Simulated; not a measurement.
# What PBE and PBE0 cost for C27H22N2

C27H22N2 has 51 atoms, and is taken here with a charge of +1 and with spin multiplicity 2. A run at the PBE0-D4/def2-TZVP level (1031 basis functions) finished in 15 s, on one NVIDIA H100 GPU and 2 threads of an AMD EPYC 7R13 (Zen 3). Every run below took under a minute.

Neighbour distances: C–N 1.17 to 1.45 Å, C–C 1.39 to 1.48 Å, C–H 1.09 to 1.11 Å. Single points, run with an electronic-structure code. Settings: def2-TZVP (1031 functions); unrestricted; no search from other starts; density fitting. Each one ran with one NVIDIA H100 GPU and 2 threads of an AMD EPYC 7R13 (Zen 3).

| Method | Energy (hartree) | Wall time | Notes |
| --- | --- | --- | --- |
| PBE-D4 | −1150.39298 | 9.0 s | started from an earlier run |
| PBE0-D4 | −1150.46901 | 15 s |  |

No ratio is drawn from the two times, since the runs differ in settings.

The PBE0-D4 run was launched with `dft run in.yaml --threads 2 --pin off --events-out ev --progress --plain --max-ram 31744MiB --backend cuda --devices 0, --max-vram 18GiB`.

Each time is the wall time of a single run on a host shared with other jobs, which makes it rough. Other jobs may have used the GPU too. The times of the program are those of a development build of December 2026. The results hold for the settings shown, and need not be converged.
